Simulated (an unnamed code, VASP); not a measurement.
# Timings for Mo2Si4: PBE and r²SCAN

The system is a slab of composition Mo2Si4. A run at the r²SCAN+rVV10 level (6 atoms, 12×12×1 k mesh) took 52 s in the unnamed code, on 2 threads of an Intel Xeon Platinum 8259CL (Cascade Lake).

Starting cell: 6 atoms, edges of 3.217, 3.217 and 20.536 Å, angles of 90°. Relaxation of the atoms, computed with VASP 6.6.1. Settings: plane waves to 450 eV with PAW (Mo_sv, Si); a 12×12×1 k mesh; no spin polarisation; PBE. Result: no gap.

Another structure of this composition: 6 atoms, edges of 3.195, 3.195 and 25.701 Å, angles of 90°. Single point with forces, computed with the unnamed code. Settings: plane waves to 500 eV with PAW (an earlier set); a 12×12×1 k mesh; no spin polarisation. r²SCAN+rVV10 took 52 s on 2 threads of an Intel Xeon Platinum 8259CL (Cascade Lake). Result: no gap, largest force 0.138 eV/Å.

The r²SCAN+rVV10 run was launched with `dft run input.yaml --threads 2 --pin off --max-ram 5120MiB --backend cpu --events-out ev --progress --plain --runs-dir out`.

Times are wall-clock times, each measured once on a host shared with other jobs, which makes it rough. The unnamed code was a development build of December 2026, and later builds may differ in speed. Results belong to these settings; their convergence is not shown here.
